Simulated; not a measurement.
# CH4ISi: results and run times by method

CH4ISi (SMILES C[SiH-]I) has 7 atoms, and is taken here with a charge of −1 and with spin multiplicity 1. A run at the CCSD(T)/def2-SVPD level (111 basis functions) took 16 s, on 2 threads of an Arm Neoverse V1. Every run below took under a minute.

Neighbour distances: Si–I 2.76 Å, Si–C 1.96 Å, Si–H 1.54 Å, C–H 1.10 to 1.11 Å. Single points, run with an electronic-structure code. Settings: core potential. Hardware for each run: 2 threads of an Arm Neoverse V1.

| Method | Basis | Energy (hartree) | Correlation energy (hartree) | HOMO–LUMO gap (eV) | Wall time | Notes |
| --- | --- | --- | --- | --- | --- | --- |
| PBE0 | def2-TZVPD (175 functions) | −627.64584 | – | 4.06 | 5.4 s | also forces |
| MP2 | def2-TZVPPD (212 functions) | −626.67557 | −0.81233 | – | 6.0 s | 10 frozen orbitals |
| CCSD(T) | def2-SVPD (111 functions) | −626.16252 | −0.44872 | – | 16 s | 10 frozen orbitals |

No ratio to PBE0/def2-TZVPD is drawn for MP2/def2-TZVPPD or CCSD(T)/def2-SVPD, since the runs differ in settings.

Another geometry was used too. Neighbour distances: Si–I 2.66 Å, Si–C 1.91 Å, Si–H 1.50 Å, C–H 1.09 Å. Single point, run with an electronic-structure code. Settings: def2-SVPD (111 functions); no search from other starts; core potential. r²SCAN-D4 took 2.5 s on 2 threads of an Arm Neoverse V1. Result: energy −627.71810 hartree.

The CCSD(T)/def2-SVPD run was launched with `dft run input.yaml --threads 2 --pin off --max-ram 4350MiB --events-out events.jsonl --progress --plain --runs-dir runs`.

Each time is the wall time of a single run on a shared host, where other jobs can slow it. The program was a development build of December 2026, and later builds may differ in speed. Unless noted, its times include a search for a lower state from other starts. Results belong to these settings; their convergence is not shown here.
